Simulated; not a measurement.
# The cost of calculations on Mo18SeS35

The system is a supercell of composition Mo18SeS35 with a charge of +1 per cell. A run at the HSE06 level (54 atoms, 1×1×1 shifted k mesh) needed 2.4 min, on 8 threads of an AMD EPYC 9R45 (Zen 5), building on an earlier run. Every run below took under five minutes.

Cell: 54 atoms, edges of 9.367, 9.367 and 12.083 Å, angles of 90°, 90° and 120°, 17.00 Å³ per atom. Single points with forces, computed with an electronic-structure code. Settings: a 1×1×1 shifted k mesh; spin-polarised; total moment held. Each one ran with 8 threads of an AMD EPYC 9R45 (Zen 5).

| Method | Basis | Gap (eV) | Largest force (eV/Å) | Net moment (μB) | Wall time | Notes |
| --- | --- | --- | --- | --- | --- | --- |
| LDA | PAW (an earlier set), 420 eV | 0.03 | 0.399 | 1.00 | 10 s |  |
| PBE | PAW (an earlier set), 550 eV | 0.05 | 0.013 | 1.00 | 11 s |  |
| r²SCAN | PAW (an earlier set), 500 eV | 0.08 | 0.315 | 1.00 | 20 s |  |
| HSE06 | PAW (an earlier set), 420 eV | – | 0.648 | – | 2.4 min | started from an earlier run; also populations, field gradients and analysis of states |

No ratio to PBE is drawn for r²SCAN or HSE06, since the runs differ in settings. At one k point in this cell, the results of HSE06 may be off.

The HSE06 run was launched with `dft run input.yaml --threads 8 --pin off --max-ram 18841MiB --backend cpu --events-out ev --progress --plain --runs-dir out`.

Each time is the wall time of a single run on a host shared with other jobs, which makes it rough. The times of the program are those of a development build of December 2026. With spin, its times can include a search for a lower state. Gaps lie between the cell's highest filled and lowest empty level on the k mesh. The 1×1×1 mesh is coarse, and a denser one would cost more. The results hold for the settings shown, and need not be converged.
